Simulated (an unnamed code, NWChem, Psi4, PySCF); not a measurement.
# The cost of calculations on SiH3I

SiH3I has 5 atoms, and is taken here with a charge of +1 and with spin multiplicity 2. A run at the CCSD(T)/def2-TZVP level (105 basis functions) finished in 4.7 min in the unnamed code, on 1 thread of an AMD EPYC 7R43 (Zen 3).

Neighbour distances: Si–I 2.44 Å, Si–H 1.48 Å. Single points, computed with the unnamed code. Settings: unrestricted.

| Method | Basis | Energy (hartree) | Correlation energy (hartree) | Wall time | Hardware | Notes |
| --- | --- | --- | --- | --- | --- | --- |
| BLYP | def2-TZVP (105 functions) | −588.61818 | – | 1.9 min | 1 thread, AMD EPYC 7R43 (Zen 3) | core potential |
| PBE | def2-TZVP (105 functions) | −588.50818 | – | 96 s | 1 thread, AMD EPYC 7R43 (Zen 3) | core potential |
| HF | def2-TZVP (105 functions) | −587.05002 | – | 83 s | 1 thread, AMD EPYC 7R43 (Zen 3) | core potential |
| B3LYP | def2-TZVP (105 functions) | −588.79474 | – | 3.6 min | 1 thread, AMD EPYC 7R43 (Zen 3) | core potential |
| BHLYP | def2-TZVP (105 functions) | −588.62803 | – | 3.3 min | 1 thread, AMD EPYC 7R43 (Zen 3) | core potential |
| PBE0 | def2-TZVP (105 functions) | −588.56240 | – | 3.0 min | 1 thread, AMD EPYC 7R43 (Zen 3) | core potential |
| B2PLYP | def2-TZVP (105 functions) | −588.37882 | – | 4.0 min | 1 thread, Arm Neoverse V1 | 9 frozen orbitals; core potential |
| MP2 | def2-TZVP (105 functions) | −587.63104 | −0.58102 | 1.9 min | 1 thread, AMD EPYC 7R43 (Zen 3) | 9 frozen orbitals; core potential |
| RPA@PBE | def2-TZVP (105 functions) | −587.85396 | −0.84627 | 2.9 min | 1 thread, AMD EPYC 7R43 (Zen 3) | 9 frozen orbitals; core potential |
| CCSD(T) | def2-TZVP (105 functions) | −587.64526 | −0.59524 | 4.7 min | 1 thread, AMD EPYC 7R43 (Zen 3) | 9 frozen orbitals; core potential |
| CCSDT | STO-3G (39 functions) | −7137.88957 | −0.06712 | 11 s | 1 thread, Arm Neoverse V1 | 23 frozen orbitals |
| CCSDT(Q) | STO-3G (39 functions) | −7137.88958 | −0.06713 | 11 s | 1 thread, Arm Neoverse V1 | 23 frozen orbitals |
| full CI | STO-3G (39 functions) | −7137.88959 | – | 2.0 min | 1 thread, Arm Neoverse V1 | 23 frozen orbitals |

No ratio to PBE/def2-TZVP is drawn for the higher levels, because of different hardware or settings or searches for a lower state. MP2/def2-TZVP gives 98 % of the correlation energy of CCSD(T)/def2-TZVP.

The geometry is the same as above. Single points, computed with Psi4 1.11. Settings: def2-TZVP (105 functions); unrestricted; core potential.

| Method | Energy (hartree) | Correlation energy (hartree) | Notes |
| --- | --- | --- | --- |
| PBE | −588.50818 | – | also forces |
| M06-L | −588.85437 | – | also forces |
| HF | −587.05002 | – | also forces |
| PBE0 | −588.56240 | – | also forces |
| B2PLYP | −588.37879 | – | 9 frozen orbitals; density fitting for correlation |
| MP2 | −587.63104 | −0.58102 | 9 frozen orbitals |
| MP3 | −587.62043 | −0.57041 | 9 frozen orbitals |
| CCSD | −587.63309 | −0.58307 | 9 frozen orbitals |

No ratio to PBE is drawn for the higher levels, since the runs differ in hardware or settings. MP2 gives 100 % of the correlation energy of CCSD.

The geometry is the same as above. Single points, computed with PySCF 2.14.0. Settings: def2-TZVP (105 functions); unrestricted; core potential. Each one ran with 1 thread of an Arm Neoverse V2.

| Method | Energy (hartree) | Notes |
| --- | --- | --- |
| PBE | −588.50815 |  |
| r²SCAN | −588.76200 |  |
| PBE0 | −588.56240 |  |
| B2PLYP | −588.37882 | 9 frozen orbitals |

The geometry is the same as above. Single points, computed with NWChem 7.3.0. Settings: def2-TZVP (105 functions); unrestricted; core potential.

| Method | Energy (hartree) | Notes |
| --- | --- | --- |
| SVWN5 | −587.07415 |  |
| r²SCAN | −588.76201 |  |
| PBE0 | −588.56240 |  |
| B2PLYP | −588.37882 | 9 frozen orbitals |

The CCSD(T)/def2-TZVP run was launched with `dft run job.yaml --threads 1 --pin off --max-ram 3480MiB --events-out events.jsonl --progress --plain --runs-dir runs`.

Each time is the wall time of a single run on a host shared with other jobs, which makes it rough. The times of the unnamed code are those of a development build of December 2026. Unless noted, its times include a search for a lower state from other starts. Results belong to these settings; their convergence is not shown here.
